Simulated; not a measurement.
Timings for Fe2O2: PBE, RPA@PBE and more

Fe2O2 has 4 atoms, and is taken here as neutral and with spin multiplicity 3, which need not be its ground state. A run at the RPA@PBE/def2-TZVP level (152 basis functions) finished in 7.5 s, on 4 threads of an Arm Neoverse V1, building on an earlier run.

Neighbour distances: Fe–Fe 2.40 Å, Fe–O 1.57 to 1.81 Å. Single points, computed with an electronic-structure code. Settings: unrestricted; no search from other starts. Each run used 4 threads of an Arm Neoverse V1.

Method      Basis                      Energy (hartree)  Correlation energy (hartree)  Wall time  Notes
PBE-D4      def2-TZVP (152 functions)  −2677.35670       –                             8.5 s      started from an earlier run
r²SCAN-D4   def2-TZVP (152 functions)  −2677.84462       –                             20 s       started from an earlier run
HF          STO-3G (46 functions)      −2645.41714       –                             3.7 s
B3LYP-D4    def2-TZVP (152 functions)  −2677.98496       –                             14 s       started from an earlier run
PBE0-D4     def2-TZVP (152 functions)  −2677.29990       –                             15 s       started from an earlier run
r²SCAN0-D4  def2-TZVP (152 functions)  −2677.69543       –                             31 s       started from an earlier run
RPA@PBE     def2-TZVP (152 functions)  −2676.48790       −2.36759                      7.5 s      12 frozen orbitals; started from an earlier run

No ratio to PBE-D4/def2-TZVP is drawn for the higher levels, because of a start from an earlier run. ⟨S²⟩ of the unrestricted determinant reaches 6.64, against 2.00 for a pure spin state.

The RPA@PBE/def2-TZVP run was launched with:
    dft run in.yaml --threads 4 --pin off --events-out ev --progress --plain --max-ram 3916MiB

Each time is the wall time of a single run on a host shared with other jobs, which makes it rough. The times of the program are those of a development build of December 2026. Results belong to these settings; their convergence is not shown here.
